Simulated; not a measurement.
What r²SCAN and CCSD(T) cost for C3H6GeN2

C3H6GeN2 (SMILES [GeH3][c]1ncc[nH]1) has 12 atoms, and is taken here as neutral and with spin multiplicity 1. A run at the CCSD(T)/def2-SVP level (132 basis functions) needed 37 s, on 2 threads of an Arm Neoverse V1. Every run below took under a minute.

Neighbour distances include: Ge–C 1.94 Å, C–N 1.32 to 1.37 Å, C–C 1.38 Å, Ge–H 1.53 to 1.54 Å. Single points, computed with an electronic-structure code. Hardware for each run: 2 threads of an Arm Neoverse V1.

Method   Basis                       Energy (hartree)  Correlation energy (hartree)  Wall time  Notes
MP2      def2-TZVPP (287 functions)  −2302.56766       −1.14156                      12 s       14 frozen orbitals
CCSD(T)  def2-SVP (132 functions)    −2301.92982       −1.02070                      37 s       14 frozen orbitals

No ratio is drawn from the two times, since the runs differ in settings.

Another geometry was used too. Neighbour distances include: Ge–C 1.92 Å, C–N 1.31 to 1.36 Å, C–C 1.37 Å, Ge–H 1.48 to 1.50 Å. Single point, run with an electronic-structure code. Settings: def2-SVP (132 functions); no search from other starts. r²SCAN-D4 took 3.6 s on 2 threads of an Arm Neoverse V1. Result: energy −2303.85761 hartree, HOMO–LUMO gap 5.40 eV.

The CCSD(T)/def2-SVP run was launched with:
    dft run input.yaml --threads 2 --pin off --max-ram 5220MiB --events-out events.jsonl --progress --plain --runs-dir runs

Each time is the wall time of a single run on a shared host, where other jobs can slow it. The program was a development build of December 2026, and later builds may differ in speed. Unless noted, its times include a search for a lower state from other starts. The results hold for the settings shown, and need not be converged.
